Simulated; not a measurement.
GaSi11O23 at 4 levels of theory: results, times and hardware

The system is a supercell of composition GaSi11O23. A run at the HSE06 level (35 atoms, 1×1×1 shifted k mesh) finished in 18 s, on 8 threads of an AMD EPYC 9R45 (Zen 5).

Cell: 35 atoms, edges of 7.454, 7.454 and 10.042 Å, angles of 70.3°, 70.3° and 71.4°, 13.75 Å³ per atom. Single points with forces, run with an electronic-structure code. Settings: spin-polarised; total moment held. Each one ran with 8 threads of an AMD EPYC 9R45 (Zen 5).

Method  Basis                         k mesh         Gap (eV)  Largest force (eV/Å)  Net moment (μB)  Wall time
LDA     PAW (an earlier set), 420 eV  1×1×1 shifted  0.83      0.401                 1.00             1.6 s
PBE     PAW (an earlier set), 420 eV  2×2×2 shifted  1.20      0.028                 1.00             4.0 s
r²SCAN  PAW (an earlier set), 500 eV  1×1×1 shifted  1.91      0.451                 1.00             4.1 s
HSE06   PAW (an earlier set), 420 eV  1×1×1 shifted  2.57      0.635                 1.00             18 s

No ratio to PBE is drawn for r²SCAN or HSE06, since the runs differ in settings. From LDA to HSE06 the gap goes from 0.83 to 2.57 eV.

The HSE06 run was launched with:
    dft run input.yaml --threads 8 --pin off --max-ram 18841MiB --backend cpu --events-out ev --progress --plain --runs-dir out

Each time is the wall time of a single run on a shared host, where other jobs can slow it. The times of the program are those of a development build of December 2026. With spin, its times can include a search for a lower state. Gaps lie between the cell's highest filled and lowest empty level on the k mesh. The 1×1×1 mesh is coarse, and a denser one would cost more. Results belong to these settings; their convergence is not shown here.
